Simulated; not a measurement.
# C3HN3S: results and run times by method

C3HN3S (SMILES N#Cc1ncns1) has 8 atoms, and is taken here as neutral and with spin multiplicity 1. A run at the CCSD(T)/def2-SVP level (107 basis functions) needed 12 s, on 2 threads of an Intel Xeon at 2.7 GHz. Every run below took under a minute.

Neighbour distances include: N–S 1.65 Å, C–S 1.75 Å, C–N 1.17 to 1.36 Å, C–C 1.42 Å. Single points, run with an electronic-structure code. Each one ran with 2 threads of an Intel Xeon at 2.7 GHz.
- MP2 (def2-TZVPP, 242 functions; 11 frozen orbitals): 9.6 s; energy −676.34831 hartree, correlation energy −1.21389 hartree
- CCSD(T) (def2-SVP, 107 functions; 11 frozen orbitals): 12 s; energy −675.71816 hartree, correlation energy −1.05267 hartree

No cost ratio is given, since the runs differ in settings.

Another geometry was used too. Neighbour distances include: N–S 1.62 Å, C–S 1.76 Å, C–N 1.15 to 1.34 Å, C–C 1.40 Å. Single point, run with an electronic-structure code. Settings: def2-SVP (107 functions); no search from other starts. r²SCAN-D4 took 2.8 s on 2 threads of an Intel Xeon at 2.7 GHz. Result: energy −676.81251 hartree.

The CCSD(T)/def2-SVP run was launched with `dft run input.yaml --threads 2 --pin off --max-ram 4350MiB --events-out events.jsonl --progress --plain --runs-dir runs`.

Times are wall-clock times, each measured once on a shared host, where other jobs can slow it. The program was a development build of December 2026, and later builds may differ in speed. Unless noted, its times include a search for a lower state from other starts. Results belong to these settings; their convergence is not shown here.
